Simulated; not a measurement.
What LDA and CCSD(T) cost for C3H2S3

C3H2S3 (SMILES S=c1sccs1) has 8 atoms, and is taken here as neutral and with spin multiplicity 1. A run at the CCSD(T)/def2-TZVPP level (247 basis functions) took 2.1 min, on 4 threads of an Arm Neoverse V1. Every run below took under five minutes.

Neighbour distances: C–S 1.63 to 1.74 Å, C–C 1.34 Å, C–H 1.08 Å. Single points, run with an electronic-structure code. Hardware for each run: 4 threads of an Arm Neoverse V1.

Method     Basis                       Energy (hartree)  Correlation energy (hartree)  HOMO–LUMO gap (eV)  Dipole (D)  Wall time  Notes
LDA        def2-TZVPP (247 functions)  −1305.02759       –                             2.72                –           1.5 s
BLYP-D4    def2-TZVPP (247 functions)  −1310.14847       –                             2.72                –           2.3 s
B97M-V     def2-TZVPP (247 functions)  −1309.86959       –                             3.13                –           9.5 s
r²SCAN-D4  def2-TZVPP (247 functions)  −1310.02623       –                             3.04                4.64        6.0 s      also forces
HSE06-D4   def2-TZVPP (247 functions)  −1309.59503       –                             3.72                –           4.0 s
PBE0-D4    def2-TZVPP (247 functions)  −1309.62312       –                             4.47                –           3.9 s
ωB97X-V    def2-TZVPP (247 functions)  −1309.94104       –                             8.46                –           9.0 s
B2PLYP     def2-TZVPP (247 functions)  −1309.68522       –                             –                   –           6.5 s      18 frozen orbitals
MP2        def2-QZVPP (441 functions)  −1308.50576       −1.06460                      –                   –           23 s       18 frozen orbitals
RPA@PBE    def2-TZVPP (247 functions)  −1308.91058       −1.58243                      –                   –           4.9 s      18 frozen orbitals
CCSD(T)    def2-TZVPP (247 functions)  −1308.48590       −1.08297                      –                   –           2.1 min    18 frozen orbitals

At the same numerical settings on the same kind of machine, B2PLYP/def2-TZVPP took about 4.3 times as long as LDA/def2-TZVPP, RPA@PBE/def2-TZVPP about 3.3 times and CCSD(T)/def2-TZVPP about 85 times. No ratio to LDA/def2-TZVPP is drawn for r²SCAN-D4/def2-TZVPP or MP2/def2-QZVPP, since the runs differ in settings.

The CCSD(T)/def2-TZVPP run was launched with:
    dft run in.yaml --threads 4 --pin off --events-out ev --progress --plain --max-ram 10444MiB

Each time is the wall time of a single run on a host shared with other jobs, which makes it rough. The program was a development build of December 2026, and later builds may differ in speed. Unless noted, its times include a search for a lower state from other starts. The results hold for the settings shown, and need not be converged.
